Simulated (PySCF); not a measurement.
# What M06-L and ωB97X cost for NdH4S4

NdH4S4 has 9 atoms, and is taken here as neutral and with spin multiplicity 1. A run at the ωB97X level (122 basis functions) finished in 12 s in PySCF, on 2 threads of an Intel Xeon 6975P-C (Granite Rapids), building on an earlier run. Every run below took under a minute.

Neighbour distances: Nd–S 2.56 Å, S–H 1.36 Å. Single points with forces, run with PySCF 2.14.0. Settings: Nd lcecp-2-SVP with ECP48, S def2-SVP, H def2-SVP (122 functions); density fitting; 2 f electrons in the core, outside the multiplicity; started from an earlier run. Hardware for each run: 2 threads of an Intel Xeon 6975P-C (Granite Rapids).

| Method | Energy (hartree) | HOMO–LUMO gap (eV) | Wall time |
| --- | --- | --- | --- |
| M06-L | −1634.85156 | 3.67 | 14 s |
| ωB97X | −1634.80642 | 9.30 | 12 s |

No ratio is drawn from the two times, because of a start from an earlier run.

The ωB97X run was launched with `OMP_NUM_THREADS=2 python run.py`.

Times are wall-clock times, each measured once on a shared host, where other jobs can slow it. The results hold for the settings shown, and need not be converged.
